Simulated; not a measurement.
# C39H23F3OS6: results and run times by method

C39H23F3OS6 (SMILES COc1ccc(-c2ccc(-c3ccc(-c4ccc(-c5ccc(-c6ccc(-c7ccc(-c8ccc(C(F)=C(F)F)cc8)s7)s6)s5)s4)s3)s2)cc1) has 72 atoms, and is taken here as neutral and with spin multiplicity 1. A run at the PBE0-D4/def2-SVP level (825 basis functions) needed 15 s, on one NVIDIA H100 GPU and 5 threads of an AMD EPYC 7R13 (Zen 3), building on an earlier run. Every run below took under a minute.

Neighbour distances include: C–S 1.74 to 1.75 Å, C–F 1.31 to 1.35 Å, C–O 1.35 to 1.41 Å, C–C 1.35 to 1.46 Å. Single points, run with an electronic-structure code. Settings: def2-SVP (825 functions); no search from other starts; density fitting. Each one ran with one NVIDIA H100 GPU and 5 threads of an AMD EPYC 7R13 (Zen 3).

| Method | Energy (hartree) | HOMO–LUMO gap (eV) | Dipole (D) | Wall time | Notes |
| --- | --- | --- | --- | --- | --- |
| PBE-D4 | −4258.66361 | 1.38 | 3.75 | 39 s | started from an earlier run; also forces |
| r²SCAN-D4 | −4260.64023 | 1.48 | – | 21 s | started from an earlier run |
| HF | −4246.30621 | – | 3.68 | 30 s | also forces |
| PBE0-D4 | −4258.93620 | 2.57 | – | 15 s | started from an earlier run |

No ratio to PBE-D4 is drawn for r²SCAN-D4 or PBE0-D4, since the runs differ in settings.

The PBE0-D4 run was launched with `dft run in.yaml --threads 5 --pin off --events-out ev --progress --plain --max-ram 66560MiB --backend cuda --devices 0, --max-vram 37GiB`.

Each time is the wall time of a single run on a shared host, where other jobs can slow it. Other jobs may have used the GPU too. The program was a development build of December 2026, and later builds may differ in speed. The results hold for the settings shown, and need not be converged.
